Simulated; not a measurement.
# The cost of calculations on Co3N

The system is a crystal of composition Co3N. A relaxation of cell and atoms at the r²SCAN level (4 atoms, 6×6×6 k mesh) took 71 s, on 1 thread of a virtual AMD Turin (Zen 5). Every run below took under five minutes.

Starting cell: 4 atoms, space group P6/mmm, edges of 3.498, 3.498 and 3.691 Å, angles of 90°, 90° and 120°, 9.78 Å³ per atom. Relaxations of cell and atoms, computed with an electronic-structure code. Further output: populations. Settings: a 6×6×6 k mesh; spin-polarised.
- PBE (plane waves to 420 eV with PAW): 57 s on 1 thread of an Arm Neoverse V1; relaxed volume 11.34 Å³/atom, no gap, net moment 5.29 μB
- r²SCAN (plane waves to 500 eV with PAW): 71 s on 1 thread of a virtual AMD Turin (Zen 5); relaxed volume 11.22 Å³/atom, no gap, net moment 5.81 μB

No cost ratio is given, since the runs differ in hardware and settings.

The r²SCAN run was launched with `dft run input.yaml --threads 1 --pin off --max-ram 3072MiB --backend cpu --events-out ev --progress --plain --runs-dir out`.

Each time is the wall time of a single run on a host shared with other jobs, which makes it rough. The times of the program are those of a development build of December 2026. Some runs may not have reached the lowest state. The results hold for the settings shown, and need not be converged.
